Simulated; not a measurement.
Si128C127: results and run times by method

The system is a supercell of composition Si128C127 with a charge of +2 per cell. A run at the HSE06 level (255 atoms, 1×1×1 shifted k mesh) took 2.6 min, on one NVIDIA GB300 GPU and 32 threads of an Arm Neoverse V2. Every run below took under five minutes.

Cell: 255 atoms, edges of 12.312, 10.663 and 20.152 Å, angles of 90°, 10.37 Å³ per atom. Single points with forces, populations and analysis of states, run with an electronic-structure code. Settings: a 1×1×1 shifted k mesh; no spin polarisation; symmetry off.

Method  Basis        Gap (eV)  Largest force (eV/Å)  Wall time  Hardware
PBE     PAW, 420 eV  1.57      0.055                 21 s       1 × NVIDIA H100 + 4 threads, AMD EPYC 7R13 (Zen 3)
r²SCAN  PAW, 500 eV  1.82      0.162                 27 s       1 × NVIDIA H100 + 4 threads, AMD EPYC 7R13 (Zen 3)
HSE06   PAW, 420 eV  2.39      0.240                 2.6 min    1 × NVIDIA GB300 + 32 threads, Arm Neoverse V2

No ratio to PBE is drawn for r²SCAN or HSE06, since the runs differ in hardware or settings. The gap is 0.82 eV wider with HSE06 than with PBE.

The HSE06 run was launched with:
    dft run in.yaml --threads 32 --pin off --max-ram 171000MiB --runs-dir r --events-out ev --progress --plain --backend cuda --devices 0,

Each time is the wall time of a single run on a host shared with other jobs, which makes it rough. Other jobs may have used the GPU too. The program was a development build of December 2026, and later builds may differ in speed. Gaps lie between the cell's highest filled and lowest empty level on the k mesh. The results hold for the settings shown, and need not be converged.
